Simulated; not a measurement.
C13H14Hf: results and run times by method

C13H14Hf has 28 atoms, and is taken here as neutral and with spin multiplicity 1. A run at the MP2/def2-SVP level (284 basis functions) needed 16 s, on 4 threads of an Arm Neoverse V1, building on an earlier run.

Neighbour distances: Hf–C 2.32 to 2.52 Å, C–C 1.43 to 1.50 Å, C–H 1.10 to 1.11 Å. Single points, computed with an electronic-structure code. Settings: no search from other starts; core potential; started from an earlier run. Hardware for each run: 4 threads of an Arm Neoverse V1.

Method     Basis                      Energy (hartree)  Correlation energy (hartree)  HOMO–LUMO gap (eV)  Wall time  Notes
PBE-D4     def2-SVP (284 functions)   −550.90441        –                             2.40                9.0 s
r²SCAN-D4  def2-TZVP (527 functions)  −551.79528        –                             2.67                31 s
PBE0-D4    def2-SVP (284 functions)   −550.93225        –                             4.16                15 s
MP2        def2-SVP (284 functions)   −549.57597        −2.05267                      –                   16 s       13 frozen orbitals

No ratio to PBE-D4/def2-SVP is drawn for r²SCAN-D4/def2-TZVP, PBE0-D4/def2-SVP or MP2/def2-SVP, because of different settings or a start from an earlier run.

The MP2/def2-SVP run was launched with:
    dft run in.yaml --threads 4 --pin off --events-out ev --progress --plain --max-ram 6963MiB

Each time is the wall time of a single run on a shared host, where other jobs can slow it. The times of the program are those of a development build of December 2026. The results hold for the settings shown, and need not be converged.
